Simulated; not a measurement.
# What PBE and CCSD(T) cost for C3H6O3

C3H6O3 (SMILES O=C(O)CCO) has 12 atoms, and is taken here as neutral and with spin multiplicity 1. A run at the CCSD(T)/def2-TZVPP level (270 basis functions) finished in 4.9 min, on 4 threads of an Arm Neoverse V2. Every run below took under ten minutes.

Neighbour distances: C–O 1.20 to 1.41 Å, C–C 1.50 to 1.51 Å, O–H 0.96 to 0.97 Å, C–H 1.09 to 1.10 Å. Single points, computed with an electronic-structure code. Each one ran with 4 threads of an Arm Neoverse V2.

| Method | Basis | Energy (hartree) | Correlation energy (hartree) | HOMO–LUMO gap (eV) | Dipole (D) | Wall time | Notes |
| --- | --- | --- | --- | --- | --- | --- | --- |
| PBE-D4 | def2-TZVPP (270 functions) | −343.38211 | – | 5.47 | 1.05 | 2.5 s | also forces |
| r²SCAN-D4 | def2-TZVPP (270 functions) | −343.58537 | – | 6.12 | 1.12 | 4.9 s | also forces |
| PBE0-D4 | def2-TZVPP (270 functions) | −343.38985 | – | 8.32 | – | 2.8 s |  |
| ωB97M-V | def2-TZVPP (270 functions) | −343.64553 | – | 12.85 | 1.19 | 11 s | also forces |
| ωB97X-V | def2-TZVPP (270 functions) | −343.65432 | – | 13.19 | – | 7.5 s |  |
| B2PLYP | def2-TZVPP (270 functions) | −343.51244 | – | – | – | 6.5 s | 6 frozen orbitals |
| MP2 | def2-QZVPP (522 functions) | −343.15627 | −1.29230 | – | – | 25 s | 6 frozen orbitals |
| CCSD(T) | def2-TZVPP (270 functions) | −343.12449 | −1.27614 | – | – | 4.9 min | 6 frozen orbitals |

On like hardware and at like settings, r²SCAN-D4/def2-TZVPP took about 2.0 times as long as PBE-D4/def2-TZVPP, and ωB97M-V/def2-TZVPP about 4.4 times. No ratio to PBE-D4/def2-TZVPP is drawn for the other higher levels, since the runs differ in settings.

The CCSD(T)/def2-TZVPP run was launched with `dft run in.yaml --threads 4 --pin off --events-out ev --progress --plain --max-ram 10444MiB`.

Each time is the wall time of a single run on a shared host, where other jobs can slow it. The program was a development build of December 2026, and later builds may differ in speed. Unless noted, its times include a search for a lower state from other starts. The results hold for the settings shown, and need not be converged.
